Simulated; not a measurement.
# C2H4FN at 12 levels of theory: results, times and hardware

C2H4FN (SMILES CN=CF) has 8 atoms, and is taken here as neutral and with spin multiplicity 1. A run at the CCSD(T)/def2-TZVPP level (180 basis functions) needed 51 s, on 2 threads of an Arm Neoverse V1. Every run below took under a minute.

Neighbour distances: C–F 1.35 Å, C–N 1.24 to 1.44 Å, C–H 1.09 Å. Single points, computed with an electronic-structure code. Each run used 2 threads of an Arm Neoverse V1.

| Method | Basis | Energy (hartree) | Correlation energy (hartree) | HOMO–LUMO gap (eV) | Dipole (D) | Wall time | Notes |
| --- | --- | --- | --- | --- | --- | --- | --- |
| LDA | def2-TZVPP (180 functions) | −231.47638 | – | 5.37 | – | 1.1 s |  |
| revPBE-D4 | def2-TZVPP (180 functions) | −233.23321 | – | 5.55 | – | 1.8 s |  |
| B97M-V | def2-TZVPP (180 functions) | −233.24283 | – | 6.36 | – | 8.5 s |  |
| r²SCAN-D4 | def2-TZVPP (180 functions) | −233.16921 | – | 6.09 | 0.30 | 4.3 s | also forces |
| HF | aug-cc-pVTZ (276 functions) | −232.01795 | – | – | – | 2.0 s |  |
| HSE06-D4 | def2-TZVPP (180 functions) | −233.02492 | – | 7.39 | – | 2.5 s |  |
| PBE0-D4 | def2-TZVPP (180 functions) | −233.03647 | – | 8.18 | – | 2.2 s |  |
| r²SCAN0-D4 | def2-TZVPP (180 functions) | −233.13721 | – | 8.57 | – | 4.0 s |  |
| PBE-QIDH | def2-TZVPP (180 functions) | −232.99851 | – | – | – | 4.0 s | 4 frozen orbitals |
| MP2 | def2-QZVPP (348 functions) | −232.87667 | −0.84102 | – | – | 15 s | 4 frozen orbitals |
| RPA@PBE | def2-TZVPP (180 functions) | −233.21357 | −1.23543 | – | – | 5.0 s | 4 frozen orbitals |
| CCSD(T) | def2-TZVPP (180 functions) | −232.85993 | −0.83475 | – | – | 51 s | 4 frozen orbitals |

With matching settings and hardware, PBE-QIDH/def2-TZVPP took about 3.8 times as long as LDA/def2-TZVPP, RPA@PBE/def2-TZVPP about 4.7 times and CCSD(T)/def2-TZVPP about 49 times. No ratio to LDA/def2-TZVPP is drawn for r²SCAN-D4/def2-TZVPP or MP2/def2-QZVPP, since the runs differ in settings.

The CCSD(T)/def2-TZVPP run was launched with `dft run in.yaml --threads 2 --pin off --events-out ev --progress --plain --max-ram 4352MiB`.

Times are wall-clock times, each measured once on a shared host, where other jobs can slow it. The program was a development build of December 2026, and later builds may differ in speed. Unless noted, its times include a search for a lower state from other starts. The results hold for the settings shown, and need not be converged.
